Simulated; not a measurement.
What PBE and PBE0 cost for C33H36

C33H36 has 69 atoms, and is taken here as neutral and with spin multiplicity 3, which need not be its ground state. A run at the PBE0-D4/def2-SVP level (642 basis functions) needed 40 s, on one NVIDIA H100 GPU and 2 threads of an AMD EPYC 7R13 (Zen 3).

Neighbour distances: C–C 1.53 to 1.59 Å, C–H 1.11 Å. Single points, computed with an electronic-structure code. Settings: def2-SVP (642 functions); unrestricted; no search from other starts; density fitting. Hardware for each run: one NVIDIA H100 GPU and 2 threads of an AMD EPYC 7R13 (Zen 3).

Method   Energy (hartree)  Wall time  Notes
PBE-D4   −1276.65357       22 s       started from an earlier run
PBE0-D4  −1276.83239       40 s

No ratio is drawn from the two times, since the runs differ in settings.

The PBE0-D4 run was launched with:
    dft run in.yaml --threads 2 --pin off --events-out ev --progress --plain --max-ram 20480MiB --backend cuda --devices 0, --max-vram 18GiB

Times are wall-clock times, each measured once on a host shared with other jobs, which makes it rough. Other jobs may have used the GPU too. The times of the program are those of a development build of December 2026. The results hold for the settings shown, and need not be converged.
